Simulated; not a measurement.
# Timings for Na2AlH: PBE, CCSD(T) and more

Na2AlH has 4 atoms, and is taken here as neutral and with spin multiplicity 1. A run at the CCSD(T)/def2-TZVPP level (120 basis functions) finished in 11 s, on 2 threads of an Arm Neoverse V2.

Neighbour distances: Na–Al 3.10 to 3.33 Å, Na–H 1.93 Å. Single points, run with an electronic-structure code. Settings: def2-TZVPP (120 functions). Each run used 2 threads of an Arm Neoverse V2.
- PBE-D4: 2.1 s; energy −567.16672 hartree
- r²SCAN-D4: 4.9 s; energy −567.43099 hartree
- B3LYP-D4: 1.6 s; energy −567.59321 hartree
- PBE0-D4: 1.4 s; energy −567.21278 hartree, HOMO–LUMO gap 1.66 eV
- ωB97M-V: 6.0 s; energy −567.47852 hartree
- CCSD(T) (7 frozen orbitals): 11 s; energy −566.58728 hartree, correlation energy −0.46179 hartree

At the same numerical settings on the same kind of machine, r²SCAN-D4 took about 2.3 times as long as PBE-D4, ωB97M-V about 2.8 times and CCSD(T) about 5.1 times.

The CCSD(T) run was launched with `dft run in.yaml --threads 2 --pin off --events-out ev --progress --plain --max-ram 4352MiB`.

Times are wall-clock times, each measured once on a shared host, where other jobs can slow it. The program was a development build of December 2026, and later builds may differ in speed. Unless noted, its times include a search for a lower state from other starts. Results belong to these settings; their convergence is not shown here.
